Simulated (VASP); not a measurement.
# How long does r²SCAN take for VFeAs?

The system is a crystal of composition VFeAs. A run at the r²SCAN level (3 atoms, 8×8×8 k mesh) finished in 98 s in VASP, with 1 MPI rank on an Intel Xeon Platinum 8488C (Sapphire Rapids).

Cell: 3 atoms, space group F-43m, edges of 3.925 Å, angles of 60°, 14.26 Å³ per atom. Single points, computed with VASP 6.6.1. Settings: an 8×8×8 k mesh; no spin polarisation. Each run used 1 MPI rank on an Intel Xeon Platinum 8488C (Sapphire Rapids).
- PBE (plane waves to 600 eV with PAW (As, Fe, V_sv); also fields on a grid): 22 s; no gap, pressure 4.1 GPa
- r²SCAN (plane waves to 660 eV with PAW (As, Fe, V_sv)): 98 s; no gap, pressure 0.3 GPa

No ratio is drawn from the two times, since the runs differ in settings. The time of r²SCAN includes a first step with PBE, which took 32 s.

Starting cell: 3 atoms, space group F-43m, edges of 3.953 Å, angles of 60°, 14.56 Å³ per atom. Relaxation of cell and atoms, run with VASP 6.6.1. Settings: plane waves to 660 eV with PAW (As, Fe, V_sv); an 8×8×8 k mesh; no spin polarisation. r²SCAN took 5.1 min with 1 MPI rank on an Intel Xeon Platinum 8488C (Sapphire Rapids). Result: relaxed volume 14.29 Å³/atom, no gap.

The time of r²SCAN includes a first relaxation with PBE, which took 52 s.

Each step of the r²SCAN (single point) run was launched with `mpirun -np 1 vasp_std > vasp.out`.

Times are wall-clock times, each measured once on a host shared with other jobs, which makes it rough. The results hold for the settings shown, and need not be converged.
